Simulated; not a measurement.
# BGeNH: results and run times by method

BGeNH has 4 atoms, and is taken here with a charge of +1 and with spin multiplicity 3, which need not be its ground state. A run at the RPA@PBE/cc-pVDZ level (60 basis functions) took 9.0 s, on 1 thread of an Intel Xeon 6975P-C (Granite Rapids). Every run below took under a minute.

Neighbour distances: Ge–N 1.70 Å, B–Ge 2.17 Å, N–H 1.02 Å. Single points, computed with an electronic-structure code. Hardware for each run: 1 thread of an Intel Xeon 6975P-C (Granite Rapids).

| Method | Basis | Energy (hartree) | Correlation energy (hartree) | Wall time | Notes |
| --- | --- | --- | --- | --- | --- |
| PBE | cc-pVDZ (60 functions) | −2156.24256 | – | 8.0 s | unrestricted |
| r²SCAN | cc-pVDZ (60 functions) | −2156.59923 | – | 16 s | unrestricted; also forces |
| HF | cc-pVDZ (60 functions) | −2154.58774 | – | 12 s | unrestricted |
| B3LYP | cc-pVDZ (60 functions) | −2156.70054 | – | 2.6 s | unrestricted |
| CAM-B3LYP | cc-pVDZ (60 functions) | −2156.71659 | – | 3.6 s | unrestricted |
| r²SCANh | cc-pVDZ (60 functions) | −2156.58372 | – | 8.5 s | unrestricted |
| B2PLYP | cc-pVDZ (60 functions) | −2156.15471 | – | 7.0 s | 16 frozen orbitals; unrestricted |
| MP2 | STO-3G (29 functions) | −2146.95659 | −0.10206 | 1.9 s | 16 frozen orbitals; restricted open-shell; scalar-relativistic |
| RPA@PBE | cc-pVDZ (60 functions) | −2155.02343 | −0.50614 | 9.0 s | 16 frozen orbitals; unrestricted |

No ratio to PBE/cc-pVDZ is drawn for the higher levels, because of different settings or searches for a lower state. ⟨S²⟩ of the unrestricted determinant reaches 2.64, against 2.00 for a pure spin state.

The RPA@PBE/cc-pVDZ run was launched with `dft run in.yaml --threads 1 --pin off --events-out ev --progress --plain --max-ram 2393MiB`.

Each time is the wall time of a single run on a shared host, where other jobs can slow it. The times of the program are those of a development build of December 2026. Unless noted, its times include a search for a lower state from other starts. The results hold for the settings shown, and need not be converged.
